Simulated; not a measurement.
C5H11Al: results and run times by method

C5H11Al (SMILES C=C[CH2][AlH][CH2]C) has 17 atoms, and is taken here as neutral and with spin multiplicity 1. A run at the r²SCAN-D4/def2-SVP level (143 basis functions) took 6.0 s, on 2 threads of an AMD EPYC (Zen 3).

Neighbour distances: Al–C 2.00 to 2.02 Å, C–C 1.32 to 1.54 Å, Al–H 1.55 Å, C–H 1.08 to 1.10 Å. Single points, run with an electronic-structure code. Each run used 2 threads of an AMD EPYC (Zen 3).

Method     Basis                     Energy (hartree)  HOMO–LUMO gap (eV)  Wall time  Notes
r²SCAN-D4  def2-SVP (143 functions)  −439.16989        4.00                6.0 s      no search from other starts
HF         STO-3G (45 functions)     −432.42911        –                   0.66 s

No cost ratio is given, since the runs differ in settings.

The r²SCAN-D4/def2-SVP run was launched with:
    dft run input.yaml --threads 2 --pin off --max-ram 5220MiB --events-out events.jsonl --progress --plain --runs-dir runs

Times are wall-clock times, each measured once on a host shared with other jobs, which makes it rough. The program was a development build of December 2026, and later builds may differ in speed. Unless noted, its times include a search for a lower state from other starts. The results hold for the settings shown, and need not be converged.
